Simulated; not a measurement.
# Timings for C6H6FNO: r²SCAN, CCSD(T) and more

C6H6FNO (SMILES COc1cc(F)ccn1) has 15 atoms, and is taken here as neutral and with spin multiplicity 1. A run at the CCSD(T)/def2-SVP level (156 basis functions) needed 2.5 min, on 2 threads of an Arm Neoverse V1. Every run below took under five minutes.

Neighbour distances include: C–F 1.33 Å, C–O 1.33 to 1.41 Å, C–N 1.32 to 1.33 Å, C–C 1.38 to 1.41 Å. Single points, run with an electronic-structure code. Hardware for each run: 2 threads of an Arm Neoverse V1.

| Method | Basis | Energy (hartree) | Correlation energy (hartree) | Wall time | Notes |
| --- | --- | --- | --- | --- | --- |
| MP2 | def2-TZVPP (363 functions) | −461.24378 | −1.61955 | 31 s | 9 frozen orbitals |
| CCSD(T) | def2-SVP (156 functions) | −460.48587 | −1.39433 | 2.5 min | 9 frozen orbitals |

No cost ratio is given, since the runs differ in settings.

Another geometry was used too. Neighbour distances include: C–F 1.34 Å, C–O 1.34 to 1.42 Å, C–N 1.32 Å, C–C 1.38 to 1.40 Å. Single point, run with an electronic-structure code. Settings: def2-SVP (156 functions); no search from other starts. r²SCAN-D4 took 5.7 s on 2 threads of an Arm Neoverse V1. Result: energy −461.47395 hartree, HOMO–LUMO gap 4.75 eV.

The CCSD(T)/def2-SVP run was launched with `dft run input.yaml --threads 2 --pin off --max-ram 5220MiB --events-out events.jsonl --progress --plain --runs-dir runs`.

Each time is the wall time of a single run on a shared host, where other jobs can slow it. The times of the program are those of a development build of December 2026. Unless noted, its times include a search for a lower state from other starts. The results hold for the settings shown, and need not be converged.
